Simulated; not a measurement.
# The cost of calculations on C3Bi2N6

The system is a periodic cell of composition C3Bi2N6. A run at the r²SCAN level (22 atoms, 5×5×5 k mesh) finished in 2.4 min, on 2 threads of an Intel Xeon at 2.5 GHz (Skylake/Cascade Lake).

Cell: 22 atoms, space group R-3c, edges of 10.723 Å, angles of 37.2°, 18.34 Å³ per atom. Single points with forces, stress, populations and field gradients, computed with an electronic-structure code. Settings: a 5×5×5 k mesh. Hardware for each run: 2 threads of an Intel Xeon at 2.5 GHz (Skylake/Cascade Lake).

| Method | Basis | Gap (eV) | Pressure (GPa) | Largest force (eV/Å) | Wall time | Notes |
| --- | --- | --- | --- | --- | --- | --- |
| PBE+SOC | fully relativistic PAW, 420 eV | 1.06 | 0.4 | 0.058 | 10 min | noncollinear spin; also fields on a grid |
| r²SCAN | PAW, 500 eV | 2.24 | −2.7 | 0.531 | 2.4 min | no spin polarisation |

No ratio is drawn from the two times, since the runs differ in settings.

The r²SCAN run was launched with `dft run input.yaml --threads 2 --pin off --max-ram 5120MiB --backend cpu --events-out ev --progress --plain --runs-dir out`.

Each time is the wall time of a single run on a shared host, where other jobs can slow it. The program was a development build of December 2026, and later builds may differ in speed. With spin, its times can include a search for a lower state. Gaps are read on the k mesh, which can miss the band edges. Results belong to these settings; their convergence is not shown here.
